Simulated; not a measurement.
# Be2TaN3: results and run times by method

The system is a crystal of composition Be2TaN3. A relaxation of cell and atoms at the r²SCAN+rVV10 level (6 atoms, 6×6×8 k mesh) finished in 21 s, on 2 threads of an Arm Neoverse V2. Every run below took under five minutes.

Starting cell: 6 atoms, space group P6/mmm, edges of 4.610, 4.610 and 2.611 Å, angles of 90°, 90° and 120°, 8.01 Å³ per atom. Relaxation of cell and atoms, computed with an electronic-structure code. Settings: plane waves to 500 eV with PAW; a 6×6×8 k mesh; no spin polarisation. r²SCAN+rVV10 took 21 s on 2 threads of an Arm Neoverse V2. Result: relaxed volume 8.10 Å³/atom, no gap.

Starting cell: 6 atoms, edges of 4.538, 4.564 and 2.632 Å, angles of 89.2°, 89.6° and 120.5°, 7.83 Å³ per atom. Relaxation of cell and atoms, run with an electronic-structure code. Settings: plane waves to 420 eV with PAW; a 6×6×6 k mesh; no spin polarisation. PBEsol took 2.4 min on 2 threads of an Arm Neoverse V2. Result: relaxed volume 8.64 Å³/atom, gap 0.10 eV.

The r²SCAN+rVV10 run was launched with `dft run input.yaml --threads 2 --pin off --max-ram 2211MiB --backend cpu --events-out ev --progress --plain --runs-dir out`.

Times are wall-clock times, each measured once on a host shared with other jobs, which makes it rough. The program was a development build of December 2026, and later builds may differ in speed. Gaps are read on the k mesh, which can miss the band edges. Results belong to these settings; their convergence is not shown here.
